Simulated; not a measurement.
# How long does CCSD(T) take for C3H8BNO?

C3H8BNO (SMILES BC=C(O)CN) has 14 atoms, and is taken here as neutral and with spin multiplicity 1. A run at the CCSD(T)/def2-TZVPP level (298 basis functions) took 18 min, on 4 threads of an Arm Neoverse V2.

Neighbour distances include: C–O 1.34 Å, C–N 1.46 Å, C–C 1.35 to 1.50 Å, B–C 1.52 Å. Single points, run with an electronic-structure code. Each one ran with 4 threads of an Arm Neoverse V2.

| Method | Basis | Energy (hartree) | Correlation energy (hartree) | HOMO–LUMO gap (eV) | Dipole (D) | Wall time | Notes |
| --- | --- | --- | --- | --- | --- | --- | --- |
| LDA | def2-TZVPP (298 functions) | −271.64499 | – | 3.43 | – | 1.6 s |  |
| BLYP-D4 | def2-TZVPP (298 functions) | −273.94563 | – | 3.54 | – | 2.8 s |  |
| B97M-V | def2-TZVPP (298 functions) | −274.01065 | – | 4.06 | – | 12 s |  |
| r²SCAN-D4 | def2-TZVPP (298 functions) | −273.87135 | – | 4.00 | 3.39 | 6.0 s | also forces |
| HSE06-D4 | def2-TZVPP (298 functions) | −273.69430 | – | 4.83 | – | 3.8 s |  |
| PBE0-D4 | def2-TZVPP (298 functions) | −273.71007 | – | 5.61 | – | 3.6 s |  |
| ωB97X-V | def2-TZVPP (298 functions) | −273.94446 | – | 9.98 | – | 9.0 s |  |
| B2PLYP | def2-TZVPP (298 functions) | −273.79859 | – | – | – | 8.0 s | 6 frozen orbitals |
| MP2 | def2-QZVPP (582 functions) | −273.45786 | −1.11668 | – | – | 36 s | 6 frozen orbitals |
| RPA@PBE | def2-TZVPP (298 functions) | −273.96900 | −1.70426 | – | – | 8.5 s | 6 frozen orbitals |
| CCSD(T) | def2-TZVPP (298 functions) | −273.46126 | −1.13282 | – | – | 18 min | 6 frozen orbitals |

With matching settings and hardware, B2PLYP/def2-TZVPP took about 5.2 times as long as LDA/def2-TZVPP, RPA@PBE/def2-TZVPP about 5.5 times and CCSD(T)/def2-TZVPP about 680 times. No ratio to LDA/def2-TZVPP is drawn for r²SCAN-D4/def2-TZVPP or MP2/def2-QZVPP, since the runs differ in settings.

The CCSD(T)/def2-TZVPP run was launched with `dft run in.yaml --threads 4 --pin off --events-out ev --progress --plain --max-ram 10444MiB`.

Each time is the wall time of a single run on a shared host, where other jobs can slow it. The times of the program are those of a development build of December 2026. Unless noted, its times include a search for a lower state from other starts. Results belong to these settings; their convergence is not shown here.
